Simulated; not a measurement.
# What PBE and CCSD(T) cost for MgHSeCl

MgHSeCl (SMILES [Cl][Mg][SeH]) has 4 atoms, and is taken here as neutral and with spin multiplicity 1. A run at the CCSD(T)/def2-TZVPP level (136 basis functions) took 98 s, on 4 threads of an Intel Xeon Platinum 8259CL (Cascade Lake). Every run below took under five minutes.

Neighbour distances: Mg–Se 2.50 Å, Mg–Cl 2.14 Å, Se–H 1.35 Å. The geometry need not be a minimum. Single points with forces, run with an electronic-structure code. Settings: def2-TZVPP (136 functions). Each run used 4 threads of an Intel Xeon Platinum 8259CL (Cascade Lake).

| Method | Energy (hartree) | Correlation energy (hartree) | HOMO–LUMO gap (eV) | Dipole (D) | Wall time | Notes |
| --- | --- | --- | --- | --- | --- | --- |
| PBE-D4 | −3061.88068 | – | – | 3.38 | 1.2 s |  |
| r²SCAN-D4 | −3062.49015 | – | – | 3.65 | 2.5 s |  |
| HSE06-D4 | −3062.00612 | – | – | 3.64 | 2.5 s |  |
| PBE0-D4 | −3062.01632 | – | 4.50 | 3.65 | 1.8 s |  |
| ωB97M-V | −3062.38585 | – | – | 3.69 | 6.0 s |  |
| CCSD(T) | −3060.37278 | −0.70490 | – | – | 98 s | 15 frozen orbitals |

With matching settings and hardware, r²SCAN-D4 took about 2.1 times as long as PBE-D4, ωB97M-V about 5.0 times and CCSD(T) about 82 times.

The CCSD(T) run was launched with `dft run in.yaml --threads 4 --pin off --events-out ev --progress --plain --max-ram 5222MiB`.

Each time is the wall time of a single run on a host shared with other jobs, which makes it rough. The program was a development build of December 2026, and later builds may differ in speed. Unless noted, its times include a search for a lower state from other starts. The results hold for the settings shown, and need not be converged.
